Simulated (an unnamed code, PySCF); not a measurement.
C5H6N4 at 3 levels of theory: results, times and hardware

C5H6N4 (SMILES Cc1c(C#N)nnn1C) has 15 atoms, and is taken here as neutral and with spin multiplicity 1.

Neighbour distances: N–N 1.27 to 1.33 Å, C–N 1.15 to 1.43 Å, C–C 1.39 to 1.48 Å, C–H 1.09 Å. Single points, run with the unnamed code. Each run used 4 threads of an Arm Neoverse V2.

Method     Basis                     Energy (hartree)  Wall time  Notes
r²SCAN-D4  def2-SVP (156 functions)  −412.56388        2.3 s      no search from other starts
HF         STO-3G (51 functions)     −405.43466        0.20 s

No cost ratio is given, since the runs differ in settings.

Neighbour distances: N–N 1.27 to 1.33 Å, C–N 1.15 to 1.43 Å, C–C 1.39 to 1.48 Å, C–H 1.09 Å. NMR calculation with field gradients and fields on a grid, computed with PySCF 2.14.0 (with in-house routines). Settings: pcSseg-1 (183 functions); density fitting; PBE0. Result: mean C shielding 99.1 ppm, mean H shielding 28.39 ppm, HOMO–LUMO gap 6.98 eV.

The r²SCAN-D4/def2-SVP run was launched with:
    dft run input.yaml --threads 4 --pin off --max-ram 7830MiB --events-out events.jsonl --progress --plain --runs-dir runs

Each time is the wall time of a single run on a host shared with other jobs, which makes it rough. The unnamed code was a development build of December 2026, and later builds may differ in speed. Unless noted, its times include a search for a lower state from other starts. Results belong to these settings; their convergence is not shown here.
